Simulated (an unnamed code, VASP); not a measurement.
# How long does HSE06 take for BaZrO3?

The system is a crystal of composition BaZrO3. A run at the HSE06 level (10 atoms, 4×4×4 k mesh) needed 8.9 min in the unnamed code, on 4 threads of an Intel Xeon at 2.5 GHz (Skylake/Cascade Lake).

Cell: 10 atoms, space group I4/mcm, edges of 5.947 Å, angles of 120°, 120° and 90°, 14.87 Å³ per atom. Single points with forces, stress and bands on a path, run with the unnamed code. Settings: no spin polarisation.

| Method | Basis | k mesh | Gap (eV) | Pressure (GPa) | Largest force (eV/Å) | Wall time | Hardware | Notes |
| --- | --- | --- | --- | --- | --- | --- | --- | --- |
| PBE | PAW, 420 eV | 6×6×6 | 3.23 | 2.4 | 0.013 | 18 s | 4 threads, Intel Xeon at 2.5 GHz (Skylake/Cascade Lake) |  |
| r²SCAN | PAW, 500 eV | 6×6×6 | 3.74 | 0.0 | 0.000 | 21 s | 4 threads, Intel Xeon at 2.5 GHz (Skylake/Cascade Lake) |  |
| HSE06 | PAW, 420 eV | 4×4×4 | 4.70 | −1.5 | 0.003 | 8.9 min | 4 threads, Intel Xeon at 2.5 GHz (Skylake/Cascade Lake) |  |
| PBE0 | PAW, 420 eV | 4×4×4 | 5.45 | −1.5 | 0.003 | 7.3 min | 4 threads, Intel Xeon at 2.5 GHz (Skylake/Cascade Lake) |  |
| PBE0 | PAW, 420 eV | 4×4×4 | 5.45 | −1.5 | 0.003 | 73 s | 1 × NVIDIA H100 + 2 threads, AMD EPYC 7R13 (Zen 3) | also fields on a grid |

No ratio to PBE is drawn for the higher levels, since the runs differ in hardware or settings.

The cell is the same as above. Single points with forces and stress, computed with VASP 6.6.1. Settings: plane waves to 520 eV with PAW (Ba_sv, O, Zr_sv); no spin polarisation.

| Method | k mesh | Gap (eV) | Pressure (GPa) | Largest force (eV/Å) | Hardware | Notes |
| --- | --- | --- | --- | --- | --- | --- |
| PBE | 6×6×6 | 3.18 | 3.4 | 0.003 | 1 MPI rank, Intel Xeon Platinum 8488C (Sapphire Rapids) |  |
| r²SCAN | 6×6×6 | 3.69 | 1.0 | 0.010 | 1 MPI rank, Intel Xeon Platinum 8259CL (Cascade Lake) | also fields on a grid |
| PBE0 | 4×4×4 | 5.42 | −0.6 | 0.013 | 4 MPI ranks, Intel Xeon 6975P-C (Granite Rapids) | PRECFOCK = Fast |

The gap is 0.51 eV wider with r²SCAN than with PBE.

Starting cell: 10 atoms, space group I4/mcm, edges of 5.957 Å, angles of 120°, 120° and 89.9°, 14.94 Å³ per atom. Relaxations of cell and atoms, run with the unnamed code. Settings: a 6×6×6 k mesh; no spin polarisation.

| Method | Basis | Relaxed volume (Å³/atom) | Gap (eV) | Wall time | Hardware | Notes |
| --- | --- | --- | --- | --- | --- | --- |
| PBE-D3(BJ) | PAW (an earlier set), 420 eV | 14.82 | 3.30 | 16 s | 4 threads, Intel Xeon 6975P-C (Granite Rapids) |  |
| r²SCAN | PAW (an earlier set), 500 eV | 14.87 | 3.74 | 17 s | 8 threads, Intel Xeon 6975P-C (Granite Rapids) | also fields on a grid |

No ratio is drawn from the two times, since the runs differ in hardware and settings.

The HSE06 run was launched with `dft run input.yaml --threads 4 --pin off --max-ram 6451MiB --backend cpu --events-out ev --progress --plain --runs-dir out`.

Times are wall-clock times, each measured once on a host shared with other jobs, which makes it rough. Other jobs may have used the GPU too. The unnamed code was a development build of December 2026, and later builds may differ in speed. Gaps are read on the k mesh, which can miss the band edges. The results hold for the settings shown, and need not be converged.
